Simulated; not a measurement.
# B18 at 3 levels of theory: results, times and hardware

B18 has 18 atoms, and is taken here as neutral and with spin multiplicity 3, which need not be its ground state. A run at the PBE0-D4/def2-SVP level (252 basis functions) needed 28 s, on 4 threads of an Arm Neoverse V2. Every run below took under a minute.

Neighbour distances: B–B 1.55 to 1.86 Å. Single points, run with an electronic-structure code. Settings: def2-SVP (252 functions); unrestricted; no search from other starts. Hardware for each run: 4 threads of an Arm Neoverse V2.

| Method | Energy (hartree) | Wall time | Notes |
| --- | --- | --- | --- |
| PBE-D4 | −446.06026 | 13 s | started from an earlier run |
| r²SCAN-D4 | −446.43180 | 25 s | started from an earlier run |
| PBE0-D4 | −446.10917 | 28 s |  |

No ratio to PBE-D4 is drawn for r²SCAN-D4 or PBE0-D4, because of different settings or a start from an earlier run.

The PBE0-D4 run was launched with `dft run in.yaml --threads 4 --pin off --events-out ev --progress --plain --max-ram 6963MiB`.

Each time is the wall time of a single run on a host shared with other jobs, which makes it rough. The times of the program are those of a development build of December 2026. Results belong to these settings; their convergence is not shown here.
